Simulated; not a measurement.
# What HF and r²SCAN cost for C5H11NS

C5H11NS (SMILES C=C(SC)N(C)C) has 18 atoms, and is taken here as neutral and with spin multiplicity 1. A run at the r²SCAN-D4/def2-SVP level (157 basis functions) needed 2.3 s, on 4 threads of an Arm Neoverse V1. Every run below took under ten seconds.

Neighbour distances: C–S 1.80 to 1.82 Å, C–N 1.38 to 1.45 Å, C–C 1.33 Å, C–H 1.07 to 1.10 Å. Single points, run with an electronic-structure code. Hardware for each run: 4 threads of an Arm Neoverse V1.

| Method | Basis | Energy (hartree) | Wall time | Notes |
| --- | --- | --- | --- | --- |
| r²SCAN-D4 | def2-SVP (157 functions) | −649.57082 | 2.3 s | no search from other starts |
| HF | STO-3G (50 functions) | −640.30533 | 0.22 s |  |

No ratio is drawn from the two times, since the runs differ in settings.

The r²SCAN-D4/def2-SVP run was launched with `dft run input.yaml --threads 4 --pin off --max-ram 7830MiB --events-out events.jsonl --progress --plain --runs-dir runs`.

Each time is the wall time of a single run on a host shared with other jobs, which makes it rough. The times of the program are those of a development build of December 2026. Unless noted, its times include a search for a lower state from other starts. Results belong to these settings; their convergence is not shown here.
